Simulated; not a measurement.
How long does r²SCAN take for AlSnSiNH2?

AlSnSiNH2 has 6 atoms, and is taken here as neutral and with spin multiplicity 1. A run at the r²SCAN-D4/def2-SVP level (86 basis functions) needed 6.3 s, on 1 thread of an AMD EPYC (Zen 3). Every run below took under ten seconds.

Neighbour distances: Sn–Si 2.58 Å, Si–N 1.61 Å, Al–N 1.81 Å, Sn–H 1.85 Å. Single points, computed with an electronic-structure code. Each run used 1 thread of an AMD EPYC (Zen 3).

Method     Basis                    Energy (hartree)  HOMO–LUMO gap (eV)  Wall time  Notes
r²SCAN-D4  def2-SVP (86 functions)  −801.92665        2.60                6.3 s      no search from other starts; core potential
HF         STO-3G (52 functions)    −6542.69118       –                   2.0 s

No cost ratio is given, since the runs differ in settings.

The r²SCAN-D4/def2-SVP run was launched with:
    dft run input.yaml --threads 1 --pin off --max-ram 2610MiB --events-out events.jsonl --progress --plain --runs-dir runs

Times are wall-clock times, each measured once on a host shared with other jobs, which makes it rough. The times of the program are those of a development build of December 2026. Unless noted, its times include a search for a lower state from other starts. The results hold for the settings shown, and need not be converged.
